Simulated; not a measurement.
# How long does CCSD(T) take for GeH6SO?

GeH6SO has 9 atoms, and is taken here as neutral and with spin multiplicity 1. A run at the CCSD(T)/def2-TZVPP level (205 basis functions) finished in 82 s, on 4 threads of an Arm Neoverse V1.

Neighbour distances: Ge–O 1.79 Å, Ge–H 1.53 to 1.54 Å, S–H 1.34 to 1.35 Å, O–H 0.96 Å. No bond of normal length joins GeH4O and H2S, which come within 2.13 Å. The geometry need not be a minimum. Single points, computed with an electronic-structure code. Hardware for each run: 4 threads of an Arm Neoverse V1.

| Method | Basis | Energy (hartree) | Correlation energy (hartree) | HOMO–LUMO gap (eV) | Wall time | Notes |
| --- | --- | --- | --- | --- | --- | --- |
| BLYP-D4 | def2-TZVPP (205 functions) | −2554.12343 | – | – | 1.9 s |  |
| PBE-D4 | def2-TZVPP (205 functions) | −2553.50767 | – | – | 1.7 s |  |
| B97M-V | def2-TZVPP (205 functions) | −2553.57314 | – | – | 7.0 s |  |
| r²SCAN-D4 | def2-TZVPP (205 functions) | −2554.00714 | – | – | 3.9 s |  |
| HF | STO-3G (38 functions) | −2522.23275 | – | – | 0.15 s |  |
| B3LYP-D4 | def2-TZVPP (205 functions) | −2554.16555 | – | – | 1.9 s |  |
| PBE0-D4 | def2-TZVPP (205 functions) | −2553.59903 | – | 6.96 | 2.2 s |  |
| ωB97M-V | def2-TZVPP (205 functions) | −2553.90178 | – | – | 7.0 s |  |
| PBE-QIDH | def2-TZVPP (205 functions) | −2553.17619 | – | – | 4.1 s | 15 frozen orbitals |
| MP2 | def2-QZVPP (396 functions) | −2552.38085 | −1.00853 | – | 25 s | 15 frozen orbitals |
| RPA@PBE | def2-TZVPP (205 functions) | −2552.42511 | −1.16711 | – | 3.4 s | 15 frozen orbitals |
| CCSD(T) | def2-TZVPP (205 functions) | −2552.08658 | −0.77224 | – | 82 s | 15 frozen orbitals |

On like hardware and at like settings, PBE-QIDH/def2-TZVPP took about 2.4 times as long as PBE-D4/def2-TZVPP, RPA@PBE/def2-TZVPP about 2.0 times and CCSD(T)/def2-TZVPP about 48 times. No ratio to PBE-D4/def2-TZVPP is drawn for MP2/def2-QZVPP, since the runs differ in settings.

The CCSD(T)/def2-TZVPP run was launched with `dft run in.yaml --threads 4 --pin off --events-out ev --progress --plain --max-ram 9574MiB`.

Each time is the wall time of a single run on a host shared with other jobs, which makes it rough. The program was a development build of December 2026, and later builds may differ in speed. Unless noted, its times include a search for a lower state from other starts. Results belong to these settings; their convergence is not shown here.
